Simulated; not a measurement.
# The cost of calculations on MgH2Te

MgH2Te has 4 atoms, and is taken here as neutral and with spin multiplicity 1. A run at the CCSD(T)/def2-TZVPP level (110 basis functions) took 5.0 s, on 2 threads of an Arm Neoverse V1. Every run below took under ten seconds.

Neighbour distances: Mg–Te 2.63 Å, Te–H 1.66 Å, Mg–H 1.69 Å. Single points, run with an electronic-structure code. Settings: def2-TZVPP (110 functions); core potential. Each run used 2 threads of an Arm Neoverse V1.

| Method | Energy (hartree) | Correlation energy (hartree) | HOMO–LUMO gap (eV) | Wall time | Notes |
| --- | --- | --- | --- | --- | --- |
| PBE-D4 | −469.18759 | – | – | 0.90 s |  |
| r²SCAN-D4 | −469.39979 | – | – | 2.2 s |  |
| B3LYP-D4 | −469.44268 | – | – | 1.2 s |  |
| PBE0-D4 | −469.22760 | – | 5.43 | 1.2 s |  |
| ωB97M-V | −469.27485 | – | – | 4.5 s |  |
| CCSD(T) | −468.48043 | −0.67940 | – | 5.0 s | 5 frozen orbitals |

With matching settings and hardware, ωB97M-V took about 2.0 times as long as r²SCAN-D4, and CCSD(T) about 2.3 times.

The CCSD(T) run was launched with `dft run in.yaml --threads 2 --pin off --events-out ev --progress --plain --max-ram 4352MiB`.

Each time is the wall time of a single run on a shared host, where other jobs can slow it. The program was a development build of December 2026, and later builds may differ in speed. Unless noted, its times include a search for a lower state from other starts. The results hold for the settings shown, and need not be converged.
